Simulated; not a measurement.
What PBE and r²SCAN cost for Lu5Si3

The system is a crystal of composition Lu5Si3. A relaxation of cell and atoms at the r²SCAN level (16 atoms, 5×5×5 k mesh) took 34 s, on 6 threads of an AMD EPYC 9R45 (Zen 5).

Starting cell: 16 atoms, space group P6_3/mcm, edges of 8.200, 8.200 and 6.142 Å, angles of 90°, 90° and 120°, 22.35 Å³ per atom. Relaxation of cell and atoms, run with an electronic-structure code. Settings: plane waves to 500 eV with PAW (an earlier set); a 5×5×5 k mesh; no spin polarisation. r²SCAN took 34 s on 6 threads of an AMD EPYC 9R45 (Zen 5). Result: relaxed volume 22.25 Å³/atom, no gap.

Starting cell: 16 atoms, space group P6_3/mcm, edges of 8.189, 8.189 and 6.155 Å, angles of 90°, 90° and 120°, 22.34 Å³ per atom. Relaxation of cell and atoms, computed with an electronic-structure code. Settings: plane waves to 420 eV with PAW; a 6×6×6 k mesh; no spin polarisation. PBE took 12 min on 1 thread of an Arm Neoverse V1. Result: relaxed volume 22.45 Å³/atom, no gap.

The r²SCAN run was launched with:
    dft run input.yaml --threads 6 --pin off --max-ram 14336MiB --backend cpu --events-out ev --progress --plain --runs-dir out

Each time is the wall time of a single run on a shared host, where other jobs can slow it. The program was a development build of December 2026, and later builds may differ in speed. Results belong to these settings; their convergence is not shown here.
